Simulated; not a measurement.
Timings for C5H8O2S: r²SCAN, CCSD(T) and more

C5H8O2S (SMILES C=CS(=O)C=C(C)O) has 16 atoms, and is taken here as neutral and with spin multiplicity 1. A run at the CCSD(T)/def2-SVP level (156 basis functions) needed 98 s, on 2 threads of an Arm Neoverse V1.

Neighbour distances include: S–O 1.56 Å, C–S 1.78 to 1.81 Å, C–O 1.33 Å, C–C 1.34 to 1.50 Å. Single points, computed with an electronic-structure code. Each one ran with 2 threads of an Arm Neoverse V1.

Method   Basis                       Energy (hartree)  Correlation energy (hartree)  Wall time  Notes
MP2      def2-TZVPP (371 functions)  −742.79429        −1.48175                      24 s       12 frozen orbitals
CCSD(T)  def2-SVP (156 functions)    −742.04329        −1.29319                      98 s       12 frozen orbitals

No ratio is drawn from the two times, since the runs differ in settings.

Another geometry was used too. Neighbour distances include: S–O 1.46 Å, C–S 1.82 Å, C–O 1.36 Å, C–C 1.31 to 1.50 Å. Single point, run with an electronic-structure code. Settings: def2-SVP (156 functions); no search from other starts. r²SCAN-D4 took 4.2 s on 2 threads of an Arm Neoverse V1. Result: energy −743.28296 hartree, HOMO–LUMO gap 4.32 eV.

The CCSD(T)/def2-SVP run was launched with:
    dft run input.yaml --threads 2 --pin off --max-ram 5220MiB --events-out events.jsonl --progress --plain --runs-dir runs

Each time is the wall time of a single run on a host shared with other jobs, which makes it rough. The times of the program are those of a development build of December 2026. Unless noted, its times include a search for a lower state from other starts. The results hold for the settings shown, and need not be converged.
